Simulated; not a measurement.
# Timings for ZnBr2: PBE, RPA@PBE and more

ZnBr2 has 3 atoms, and is taken here as neutral and with spin multiplicity 5, which need not be its ground state. A run at the RPA@PBE/def2-TZVP level (144 basis functions) finished in 19 s, on 4 threads of an Arm Neoverse V2, building on an earlier run. Every run below took under a minute.

Neighbour distances: Zn–Br 2.98 Å. Single points, run with an electronic-structure code. Settings: unrestricted; no search from other starts. Hardware for each run: 4 threads of an Arm Neoverse V2.

| Method | Basis | Energy (hartree) | Correlation energy (hartree) | Wall time | Notes |
| --- | --- | --- | --- | --- | --- |
| PBE-D4 | def2-TZVP (144 functions) | −6926.44781 | – | 9.5 s | started from an earlier run |
| revPBE-D4 | def2-TZVP (144 functions) | −6926.93712 | – | 9.5 s | started from an earlier run |
| B97M-V | def2-TZVP (144 functions) | −6926.19942 | – | 31 s | started from an earlier run |
| r²SCAN-D4 | def2-TZVP (144 functions) | −6927.44320 | – | 38 s | started from an earlier run |
| HF | STO-3G (54 functions) | −6846.75926 | – | 9.0 s |  |
| HSE06-D4 | def2-TZVP (144 functions) | −6926.65719 | – | 51 s | started from an earlier run |
| PBE0-D4 | def2-TZVP (144 functions) | −6926.64970 | – | 41 s | started from an earlier run |
| r²SCANh-D4 | def2-TZVP (144 functions) | −6927.42976 | – | 28 s | started from an earlier run |
| MP2 | def2-TZVP (144 functions) | −6923.37904 | −0.87509 | 5.5 s | 27 frozen orbitals; started from an earlier run |
| RPA@PBE | def2-TZVP (144 functions) | −6923.69391 | −1.25918 | 19 s | 27 frozen orbitals; started from an earlier run |

No ratio to PBE-D4/def2-TZVP is drawn for the higher levels, because of a start from an earlier run. ⟨S²⟩ of the unrestricted determinant reaches 6.19, against 6.00 for a pure spin state.

The RPA@PBE/def2-TZVP run was launched with `dft run in.yaml --threads 4 --pin off --events-out ev --progress --plain --max-ram 3916MiB`.

Each time is the wall time of a single run on a shared host, where other jobs can slow it. The times of the program are those of a development build of December 2026. The results hold for the settings shown, and need not be converged.
